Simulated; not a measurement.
# How long does HSE06 take for In4PN3?

The system is a crystal of composition In4PN3. A run at the HSE06 level (8 atoms, 4×4×4 k mesh) needed 3.7 min, on 4 threads of an Arm Neoverse V1.

Cell: 8 atoms, space group Amm2, edges of 3.691, 6.409 and 6.409 Å, angles of 70.9°, 90° and 90°, 17.91 Å³ per atom. Single points with forces, stress and bands on a path, run with an electronic-structure code. Settings: no spin polarisation. Hardware for each run: 4 threads of an Arm Neoverse V1.

| Method | Basis | k mesh | Gap (eV) | Pressure (GPa) | Largest force (eV/Å) | Wall time | Notes |
| --- | --- | --- | --- | --- | --- | --- | --- |
| PBE | PAW, 420 eV | 8×4×4 | none | 3.1 | 0.064 | 19 s |  |
| r²SCAN | PAW, 500 eV | 8×4×4 | none | 0.0 | 0.005 | 22 s | also fields on a grid |
| HSE06 | PAW, 420 eV | 4×4×4 | 0.11 | −0.8 | 0.057 | 3.7 min |  |

No ratio to PBE is drawn for r²SCAN or HSE06, since the runs differ in settings.

Starting cell: 8 atoms, space group Amm2, edges of 3.726, 6.479 and 6.479 Å, angles of 70.8°, 90° and 90°, 18.46 Å³ per atom. Relaxation of cell and atoms, run with an electronic-structure code. Settings: plane waves to 500 eV with PAW; a 6×4×4 k mesh; no spin polarisation. r²SCAN took 63 s on 4 threads of an Arm Neoverse V1. Result: relaxed volume 17.91 Å³/atom, gap 0.10 eV.

The HSE06 run was launched with `dft run input.yaml --threads 4 --pin off --max-ram 6451MiB --backend cpu --events-out ev --progress --plain --runs-dir out`.

Times are wall-clock times, each measured once on a shared host, where other jobs can slow it. The times of the program are those of a development build of December 2026. Gaps are read on the k mesh, which can miss the band edges. The results hold for the settings shown, and need not be converged.
